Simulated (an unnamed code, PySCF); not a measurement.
# Timings for C6H8: BLYP, PBE0 and more

C6H8 (SMILES C#CC=CCC) has 14 atoms, and is taken here as neutral and with spin multiplicity 1. A TDDFT calculation at the PBE0/def2-SVPD level (184 basis functions) took 25 s in PySCF, on 1 thread of an Intel Xeon at 2.6 GHz.

Neighbour distances: C–C 1.20 to 1.53 Å, C–H 1.05 to 1.09 Å. TDDFT calculations with polarisability and fields on a grid, computed with PySCF 2.14.0 (with in-house routines). Settings: def2-SVPD (184 functions); density fitting. Hardware for each run: 1 thread of an Intel Xeon at 2.6 GHz.

| Method | Lowest singlet excitation (eV) | HOMO–LUMO gap (eV) | Wall time | Notes |
| --- | --- | --- | --- | --- |
| BLYP | 5.07 | 4.17 | 40 s | 6 singlets; Tamm–Dancoff |
| PBE0 | 5.49 | 6.15 | 25 s | 6 singlets and 2 triplets |

No ratio is drawn from the two times, since the runs differ in settings.

Neighbour distances: C–C 1.20 to 1.53 Å, C–H 1.05 to 1.09 Å. Single point, computed with the unnamed code. Settings: def2-SVP (124 functions); no search from other starts. r²SCAN-D4 result: energy −233.04298 hartree.

The r²SCAN-D4/def2-SVP run was launched with `dft run input.yaml --threads 2 --pin off --max-ram 4350MiB --events-out events.jsonl --progress --plain --runs-dir runs`.

Times are wall-clock times, each measured once on a shared host, where other jobs can slow it. The unnamed code was a development build of December 2026. Results belong to these settings; their convergence is not shown here.
